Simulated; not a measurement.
# Timings for TaNiSi: PBE, r²SCAN and more

The system is a crystal of composition TaNiSi. A run at the r²SCAN level (12 atoms, 6×10×6 k mesh) needed 74 s, on 4 threads of an Intel Xeon 6975P-C (Granite Rapids). Every run below took under five minutes.

Cell: 12 atoms, space group Pnma, edges of 6.219, 3.694 and 7.074 Å, angles of 90°, 13.54 Å³ per atom. Single points with forces, stress, bands on a path, DOS, populations and fields on a grid, run with an electronic-structure code. Settings: a 6×10×6 k mesh; no spin polarisation. Each run used 4 threads of an Intel Xeon 6975P-C (Granite Rapids).
- PBE (plane waves to 420 eV with PAW): 51 s; no gap, pressure 0.0 GPa, largest force 0.003 eV/Å
- PBEsol (plane waves to 420 eV with PAW): 48 s; no gap, pressure −6.6 GPa, largest force 0.040 eV/Å
- r²SCAN (plane waves to 500 eV with PAW): 74 s; no gap, pressure −5.0 GPa, largest force 0.076 eV/Å

No ratio to PBE is drawn for r²SCAN, since the runs differ in settings.

The r²SCAN run was launched with `dft run input.yaml --threads 4 --pin off --max-ram 8192MiB --backend cpu --events-out ev --progress --plain --runs-dir out`.

Each time is the wall time of a single run on a host shared with other jobs, which makes it rough. The program was a development build of December 2026, and later builds may differ in speed. Results belong to these settings; their convergence is not shown here.
